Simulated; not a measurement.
The cost of calculations on C5H5OP

C5H5OP (SMILES Oc1ccccp1) has 12 atoms, and is taken here as neutral and with spin multiplicity 1. A run at the CCSD(T)/def2-SVP level (127 basis functions) finished in 46 s, on 2 threads of an Intel Xeon at 2.5 GHz (Skylake/Cascade Lake).

Neighbour distances include: C–P 1.75 to 1.78 Å, C–O 1.36 Å, C–C 1.40 to 1.41 Å, O–H 0.98 Å. Single points, run with an electronic-structure code. Each one ran with 2 threads of an Intel Xeon at 2.5 GHz (Skylake/Cascade Lake).

Method   Basis                       Energy (hartree)  Correlation energy (hartree)  Wall time  Notes
MP2      def2-TZVPP (298 functions)  −609.11107        −1.17406                      33 s       11 frozen orbitals
CCSD(T)  def2-SVP (127 functions)    −608.55180        −1.03558                      46 s       11 frozen orbitals

No ratio is drawn from the two times, since the runs differ in settings.

Another geometry was used too. Neighbour distances include: C–P 1.73 to 1.75 Å, C–O 1.36 Å, C–C 1.38 to 1.39 Å, O–H 0.97 Å. Single point, run with an electronic-structure code. Settings: def2-SVP (127 functions); no search from other starts. r²SCAN-D4 took 4.8 s on 2 threads of an Intel Xeon at 2.5 GHz (Skylake/Cascade Lake). Result: energy −609.62503 hartree, HOMO–LUMO gap 3.78 eV.

The CCSD(T)/def2-SVP run was launched with:
    dft run input.yaml --threads 2 --pin off --max-ram 5220MiB --events-out events.jsonl --progress --plain --runs-dir runs

Each time is the wall time of a single run on a host shared with other jobs, which makes it rough. The program was a development build of December 2026, and later builds may differ in speed. Unless noted, its times include a search for a lower state from other starts. The results hold for the settings shown, and need not be converged.
